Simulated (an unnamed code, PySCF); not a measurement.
# Timings for C4H8Cl2O: CCSD(T) and more

C4H8Cl2O (SMILES COC(C)C(Cl)Cl) has 15 atoms, and is taken here as neutral and with spin multiplicity 1. A run at the CCSD(T)/def2-SVP level (146 basis functions) took 35 s in the unnamed code, on 4 threads of an Arm Neoverse V1.

Neighbour distances: C–Cl 1.77 Å, C–O 1.40 to 1.41 Å, C–C 1.52 to 1.54 Å, C–H 1.09 to 1.10 Å. NMR calculations with field gradients, run with PySCF 2.14.0 (with in-house routines). Settings: density fitting. Each one ran with 1 thread of an Arm Neoverse V2.
- PBE (pcSseg-1, 173 functions): mean C shielding 118.3 ppm, mean H shielding 28.45 ppm, HOMO–LUMO gap 5.38 eV
- PBE0 (IGLO-II, 228 functions): mean C shielding 127.5 ppm, mean H shielding 29.00 ppm, HOMO–LUMO gap 8.04 eV

Another geometry was used too. Neighbour distances: C–Cl 1.79 to 1.80 Å, C–O 1.41 Å, C–C 1.52 to 1.54 Å, C–H 1.09 to 1.11 Å. Single points, computed with the unnamed code. Each one ran with 4 threads of an Arm Neoverse V1.
- MP2 (def2-TZVPP, 351 functions; 15 frozen orbitals): 11 s; energy −1151.39614 hartree, correlation energy −1.31242 hartree
- CCSD(T) (def2-SVP, 146 functions; 15 frozen orbitals): 35 s; energy −1150.63259 hartree, correlation energy −1.12911 hartree

No ratio is drawn from the two times, since the runs differ in settings.

Another geometry was used too. Neighbour distances: C–Cl 1.77 Å, C–O 1.41 Å, C–C 1.53 Å, C–H 1.09 to 1.10 Å. Single point, computed with the unnamed code. Settings: def2-SVP (146 functions); no search from other starts. r²SCAN-D4 took 2.2 s on 4 threads of an Arm Neoverse V1. Result: energy −1152.19469 hartree.

The CCSD(T)/def2-SVP run was launched with `dft run input.yaml --threads 4 --pin off --max-ram 7830MiB --events-out events.jsonl --progress --plain --runs-dir runs`.

Times are wall-clock times, each measured once on a shared host, where other jobs can slow it. The unnamed code was a development build of December 2026, and later builds may differ in speed. Unless noted, its times include a search for a lower state from other starts. Results belong to these settings; their convergence is not shown here.
